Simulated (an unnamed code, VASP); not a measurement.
# The cost of calculations on MnCl2

The system is a crystal of composition MnCl2. A run at the HSE06 level (6 atoms, 2×2×3 k mesh) finished in 33 min in VASP, with 1 MPI rank on an AMD EPYC (Zen 3).

Starting cell: 6 atoms, space group P4_2/mnm, edges of 5.886, 5.886 and 3.869 Å, angles of 90°, 22.35 Å³ per atom. Relaxation of the atoms, run with the unnamed code. Further output: DOS, Bader charges, populations and fields on a grid. Settings: plane waves to 500 eV with PAW; a 4×4×6 k mesh; spin-polarised; started from an earlier run; r²SCAN. Result: gap 3.13 eV.

Another cell: 6 atoms, space group P4_2/mnm, edges of 5.865, 5.865 and 3.831 Å, angles of 90°, 21.96 Å³ per atom. Single point with forces, stress, populations and fields on a grid, computed with VASP 6.6.1. Settings: plane waves to 400 eV with PAW (Cl, Mn_pv); a 2×2×3 k mesh; spin-polarised. HSE06 took 33 min with 1 MPI rank on an AMD EPYC (Zen 3). Result: gap 4.23 eV, pressure 2.4 GPa, largest force 0.152 eV/Å, net moment 10.00 μB.

The time of HSE06 includes a first step with PBE, which took 52 s.

Each step of the HSE06 run was launched with `mpirun -np 1 vasp_std > vasp.out`.

Times are wall-clock times, each measured once on a host shared with other jobs, which makes it rough. Gaps are read on the k mesh, which can miss the band edges. Results belong to these settings; their convergence is not shown here.
